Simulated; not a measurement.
BaCd3S4 at 2 levels of theory: results, times and hardware

The system is a crystal of composition BaCd3S4. A run at the r²SCAN level (8 atoms, 4×4×4 k mesh) finished in 7.2 s, on 2 threads of an Arm Neoverse V2. Every run below took under ten seconds.

Cell: 8 atoms, space group Pm-3m, edges of 5.768 Å, angles of 90°, 23.98 Å³ per atom. Single points with forces and stress, run with an electronic-structure code. Settings: a 4×4×4 k mesh; no spin polarisation. Each one ran with 2 threads of an Arm Neoverse V2.

Method  Basis        Gap (eV)  Pressure (GPa)  Wall time  Notes
PBE     PAW, 420 eV  none      1.1             4.1 s      also bands on a path
r²SCAN  PAW, 500 eV  0.23      0.0             7.2 s

No cost ratio is given, since the runs differ in settings.

The r²SCAN run was launched with:
    dft run input.yaml --threads 2 --pin off --max-ram 3686MiB --backend cpu --events-out ev --progress --plain --runs-dir out

Each time is the wall time of a single run on a host shared with other jobs, which makes it rough. The times of the program are those of a development build of December 2026. Gaps are read on the k mesh, which can miss the band edges. The results hold for the settings shown, and need not be converged.
